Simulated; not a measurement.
# AlGeSiH6: results and run times by method

AlGeSiH6 (SMILES [AlH2][GeH2][SiH2+]) has 9 atoms, and is taken here with a charge of +1 and with spin multiplicity 1. A run at the r²SCAN-D4/def2-SVP level (98 basis functions) needed 0.86 s, on 2 threads of an Intel Xeon 6975P-C (Granite Rapids). Every run below took under ten seconds.

Neighbour distances include: Ge–Si 2.40 Å, Al–Ge 2.47 Å, Ge–H 1.55 to 1.57 Å, Si–H 1.47 Å. Single points, computed with an electronic-structure code. Each run used 2 threads of an Intel Xeon 6975P-C (Granite Rapids).

| Method | Basis | Energy (hartree) | HOMO–LUMO gap (eV) | Wall time | Notes |
| --- | --- | --- | --- | --- | --- |
| r²SCAN-D4 | def2-SVP (98 functions) | −2611.68267 | 2.46 | 0.86 s | no search from other starts |
| HF | STO-3G (42 functions) | −2579.65127 | – | 0.12 s |  |

No cost ratio is given, since the runs differ in settings.

The r²SCAN-D4/def2-SVP run was launched with `dft run input.yaml --threads 2 --pin off --max-ram 4350MiB --events-out events.jsonl --progress --plain --runs-dir runs`.

Each time is the wall time of a single run on a shared host, where other jobs can slow it. The program was a development build of December 2026, and later builds may differ in speed. Unless noted, its times include a search for a lower state from other starts. The results hold for the settings shown, and need not be converged.
